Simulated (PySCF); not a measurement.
# C5H7NO at 3 levels of theory: results, times and hardware

C5H7NO (SMILES C=CC(=C)C(N)=O) has 14 atoms, and is taken here as neutral and with spin multiplicity 1. An NMR calculation at the PBE0/pcSseg-1 level (154 basis functions) needed 15 s in PySCF, on 1 thread of an Arm Neoverse V2.

Neighbour distances include: C–O 1.21 Å, C–N 1.36 Å, C–C 1.33 to 1.50 Å, N–H 1.00 to 1.01 Å. NMR calculations, computed with PySCF 2.14.0 (with in-house routines). Settings: density fitting. Each run used 1 thread of an Arm Neoverse V2.

| Method | Basis | Mean C shielding (ppm) | Mean H shielding (ppm) | HOMO–LUMO gap (eV) | Wall time | Notes |
| --- | --- | --- | --- | --- | --- | --- |
| HCTH407 | 6-31G (77 functions) | 69.5 | 27.61 | 3.82 | 10 s |  |
| CAM-B3LYP | IGLO-II (196 functions) | 40.2 | 26.38 | 8.24 | 25 s | continuum solvent, tetrahydrofuran |
| PBE0 | pcSseg-1 (154 functions) | 43.1 | 26.07 | 5.89 | 15 s | also field gradients |

No ratio to HCTH407/6-31G is drawn for CAM-B3LYP/IGLO-II or PBE0/pcSseg-1, since the runs differ in settings.

Times are wall-clock times, each measured once on a shared host, where other jobs can slow it. The results hold for the settings shown, and need not be converged.
